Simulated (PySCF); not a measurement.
# Timings for C4H6FO3S: LDA and PBE0

C4H6FO3S (SMILES CC(=CF)CS(=O)(=O)[O-]) has 15 atoms, and is taken here with a charge of −1 and with spin multiplicity 1. An NMR calculation at the PBE0/pcSseg-1 level (190 basis functions) finished in 29 s in PySCF, on 1 thread of an Arm Neoverse V2.

Neighbour distances include: S–O 1.45 to 1.46 Å, C–S 1.87 Å, C–F 1.36 Å, C–C 1.33 to 1.50 Å. NMR calculations, computed with PySCF 2.14.0 (with in-house routines). Settings: density fitting. Each run used 1 thread of an Arm Neoverse V2.
- LDA (def2-SVPD, 247 functions; continuum solvent, methanol): 17 s; mean C shielding 106.3 ppm, mean H shielding 27.64 ppm, HOMO–LUMO gap 4.78 eV
- PBE0 (pcSseg-1, 190 functions; also field gradients and fields on a grid): 29 s; mean C shielding 98.2 ppm, mean H shielding 28.43 ppm, HOMO–LUMO gap 6.37 eV

No ratio is drawn from the two times, since the runs differ in settings.

Each time is the wall time of a single run on a host shared with other jobs, which makes it rough. Results belong to these settings; their convergence is not shown here.
